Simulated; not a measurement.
SiHO2Br at 6 levels of theory: results, times and hardware

SiHO2Br (SMILES O=[Si](O)Br) has 5 atoms, and is taken here as neutral and with spin multiplicity 1. A run at the CCSD(T)/def2-TZVPP level (166 basis functions) needed 24 s, on 2 threads of an Intel Xeon 6975P-C (Granite Rapids). Every run below took under a minute.

Neighbour distances: Si–Br 2.18 Å, Si–O 1.51 to 1.61 Å, O–H 0.96 Å. Single points, computed with an electronic-structure code. Settings: def2-TZVPP (166 functions). Each run used 2 threads of an Intel Xeon 6975P-C (Granite Rapids).

Method     Energy (hartree)  Correlation energy (hartree)  HOMO–LUMO gap (eV)  Wall time  Notes
PBE-D4     −3014.20453       –                             –                   1.1 s
r²SCAN-D4  −3014.77823       –                             –                   2.3 s
B3LYP-D4   −3014.93940       –                             –                   1.8 s
PBE0-D4    −3014.30988       –                             7.04                1.7 s
ωB97M-V    −3014.68946       –                             –                   5.0 s
CCSD(T)    −3012.73877       −0.89580                      –                   24 s       16 frozen orbitals

At the same numerical settings on the same kind of machine, r²SCAN-D4 took about 2.2 times as long as PBE-D4, ωB97M-V about 4.7 times and CCSD(T) about 22 times.

The CCSD(T) run was launched with:
    dft run in.yaml --threads 2 --pin off --events-out ev --progress --plain --max-ram 4352MiB

Times are wall-clock times, each measured once on a host shared with other jobs, which makes it rough. The program was a development build of December 2026, and later builds may differ in speed. Unless noted, its times include a search for a lower state from other starts. Results belong to these settings; their convergence is not shown here.
